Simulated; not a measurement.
# Al2H3F at 6 levels of theory: results, times and hardware

Al2H3F has 6 atoms, and is taken here as neutral and with spin multiplicity 1. A run at the CCSD(T)/def2-TZVPP level (157 basis functions) took 12 s, on 2 threads of an Intel Xeon Platinum 8259CL (Cascade Lake).

Neighbour distances: Al–Al 2.75 Å, Al–H 1.61 Å, F–H 0.93 Å. No bond of normal length joins HF and Al2H2, which come within 2.56 Å. Single points, computed with an electronic-structure code. Settings: def2-TZVPP (157 functions). Each run used 2 threads of an Intel Xeon Platinum 8259CL (Cascade Lake).
- PBE-D4: 1.4 s; energy −586.12393 hartree
- r²SCAN-D4: 2.5 s; energy −586.38491 hartree
- B3LYP-D4: 1.9 s; energy −586.55081 hartree
- PBE0-D4: 1.9 s; energy −586.16749 hartree, HOMO–LUMO gap 2.70 eV
- ωB97M-V: 6.0 s; energy −586.42373 hartree
- CCSD(T) (11 frozen orbitals): 12 s; energy −585.46813 hartree, correlation energy −0.45631 hartree

At the same numerical settings on the same kind of machine, r²SCAN-D4 took about 1.7 times as long as PBE-D4, ωB97M-V about 4.1 times and CCSD(T) about 8.3 times.

The CCSD(T) run was launched with `dft run in.yaml --threads 2 --pin off --events-out ev --progress --plain --max-ram 4352MiB`.

Each time is the wall time of a single run on a shared host, where other jobs can slow it. The program was a development build of December 2026, and later builds may differ in speed. Unless noted, its times include a search for a lower state from other starts. Results belong to these settings; their convergence is not shown here.
